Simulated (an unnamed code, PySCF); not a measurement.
# C5H5NO at 3 levels of theory: results, times and hardware

C5H5NO (SMILES N#CC1C=CCO1) has 12 atoms, and is taken here as neutral and with spin multiplicity 1.

Neighbour distances: C–O 1.42 Å, C–N 1.14 Å, C–C 1.32 to 1.51 Å, C–H 1.07 to 1.10 Å. Single points, run with the unnamed code. Each one ran with 2 threads of an Intel Xeon at 2.7 GHz.
- r²SCAN-D4 (def2-SVP, 123 functions; no search from other starts): 2.2 s; energy −323.02391 hartree
- HF (STO-3G, 40 functions): 0.30 s; energy −317.46729 hartree

No cost ratio is given, since the runs differ in settings.

Neighbour distances: C–O 1.42 Å, C–N 1.14 Å, C–C 1.32 to 1.51 Å, C–H 1.07 to 1.10 Å. NMR calculation with field gradients, computed with PySCF 2.14.0 (with in-house routines). Settings: pcSseg-1 (144 functions); density fitting; PBE0. Result: mean C shielding 76.9 ppm, mean H shielding 26.12 ppm, HOMO–LUMO gap 7.30 eV.

The r²SCAN-D4/def2-SVP run was launched with `dft run input.yaml --threads 2 --pin off --max-ram 4350MiB --events-out events.jsonl --progress --plain --runs-dir runs`.

Times are wall-clock times, each measured once on a host shared with other jobs, which makes it rough. The times of the unnamed code are those of a development build of December 2026. Unless noted, its times include a search for a lower state from other starts. The results hold for the settings shown, and need not be converged.
